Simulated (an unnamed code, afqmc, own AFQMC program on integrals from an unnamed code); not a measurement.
Timings for C3H8ClGa: PBE, CCSD(T) and more

C3H8ClGa has 13 atoms, and is taken here with a charge of +1 and with spin multiplicity 2. A run at the CCSD(T)/def2-TZVPP level (295 basis functions) took 38 s in the unnamed code, on one NVIDIA H100 GPU and 1 thread of an AMD EPYC 7R13 (Zen 3).

Neighbour distances include: Ga–Cl 2.17 Å, Ga–C 1.98 Å, C–C 1.53 Å, Ga–H 1.57 Å. The geometry need not be a minimum. Single points, run with the unnamed code. Settings: unrestricted. Each run used one NVIDIA H100 GPU and 1 thread of an AMD EPYC 7R13 (Zen 3).

Method   Basis                       Energy (hartree)  Correlation energy (hartree)  Wall time  Notes
PBE      def2-TZVP (226 functions)   −2503.30515       –                             8.5 s
r²SCAN   def2-TZVP (226 functions)   −2503.83891       –                             8.5 s
B3LYP    def2-TZVP (226 functions)   −2504.02219       –                             7.0 s
PBE0     def2-TZVP (226 functions)   −2503.39540       –                             9.0 s
ωB97M-V  def2-TZVP (226 functions)   −2503.73651       –                             22 s
B2PLYP   def2-TZVP (226 functions)   −2503.27422       –                             14 s       22 frozen orbitals
MP2      def2-QZVPP (570 functions)  −2501.66806       −0.81785                      24 s       22 frozen orbitals
CCSD(T)  def2-TZVPP (295 functions)  −2501.65352       −0.86239                      38 s       22 frozen orbitals

No ratio to PBE/def2-TZVP is drawn for the higher levels, because of different settings or searches for a lower state.

The geometry is the same as above. Single point, computed with afqmc (an in-house AFQMC program). Settings: def2-SVP (132 functions); unrestricted; 29 correlated electrons; integrals made beforehand. AFQMC/CISD (phaseless, with the CISD trial state; statistical error 0.61 millihartree) result: energy −2500.95602 hartree.

The CCSD(T)/def2-TZVPP run was launched with:
    dft run in.yaml --threads 1 --pin off --events-out ev --progress --plain --max-ram 16896MiB --backend cuda --devices 0, --max-vram 18GiB

Times are wall-clock times, each measured once on a host shared with other jobs, which makes it rough. Other jobs may have used the GPU too. The unnamed code was a development build of December 2026, and later builds may differ in speed. Unless noted, its times include a search for a lower state from other starts. The results hold for the settings shown, and need not be converged.
